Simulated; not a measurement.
How long does r²SCAN take for CH4BrNaSi2?

CH4BrNaSi2 has 9 atoms, and is taken here as neutral and with spin multiplicity 1. A run at the r²SCAN-D4/def2-SVP level (117 basis functions) took 2.9 s, on 2 threads of an Arm Neoverse V2. Every run below took under ten seconds.

Neighbour distances: Na–Br 2.53 Å, Si–C 1.77 Å, Na–C 2.69 Å, Si–H 1.47 to 1.48 Å. Single points, computed with an electronic-structure code. Each one ran with 2 threads of an Arm Neoverse V2.

Method     Basis                     Energy (hartree)  Wall time  Notes
r²SCAN-D4  def2-SVP (117 functions)  −3355.19763       2.9 s      no search from other starts
HF         STO-3G (54 functions)     −3315.27589       0.24 s

No cost ratio is given, since the runs differ in settings.

The r²SCAN-D4/def2-SVP run was launched with:
    dft run input.yaml --threads 2 --pin off --max-ram 4350MiB --events-out events.jsonl --progress --plain --runs-dir runs

Times are wall-clock times, each measured once on a host shared with other jobs, which makes it rough. The program was a development build of December 2026, and later builds may differ in speed. Unless noted, its times include a search for a lower state from other starts. The results hold for the settings shown, and need not be converged.
